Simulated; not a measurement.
# The cost of calculations on Y3

Y3 has 3 atoms, and is taken here as neutral and with spin multiplicity 2. A run at the RPA@PBE/def2-TZVP level (120 basis functions) finished in 6.0 s, on 4 threads of an Arm Neoverse V2, building on an earlier run. Every run below took under a minute.

Neighbour distances: Y–Y 3.18 Å. Single points, run with an electronic-structure code. Settings: def2-TZVP (120 functions); unrestricted; no search from other starts; core potential; started from an earlier run. Hardware for each run: 4 threads of an Arm Neoverse V2.

| Method | Energy (hartree) | Correlation energy (hartree) | Wall time | Notes |
| --- | --- | --- | --- | --- |
| PBE-D4 | −114.82210 | – | 4.7 s |  |
| B97M-V | −114.82541 | – | 19 s |  |
| r²SCAN-D4 | −114.82413 | – | 31 s |  |
| HF | −113.50970 | – | 3.7 s |  |
| HSE06-D4 | −114.75728 | – | 13 s |  |
| LC-ωPBE | −114.77890 | – | 10 s |  |
| ωB97X-V | −114.66907 | – | 37 s |  |
| RPA@PBE | −114.53330 | −1.12068 | 6.0 s | no frozen orbitals |

No ratio to PBE-D4 is drawn for the higher levels, because of a start from an earlier run. ⟨S²⟩ of the unrestricted determinant reaches 3.21, against 0.75 for a pure spin state.

The RPA@PBE run was launched with `dft run in.yaml --threads 4 --pin off --events-out ev --progress --plain --max-ram 3916MiB`.

Each time is the wall time of a single run on a host shared with other jobs, which makes it rough. The program was a development build of December 2026, and later builds may differ in speed. The results hold for the settings shown, and need not be converged.
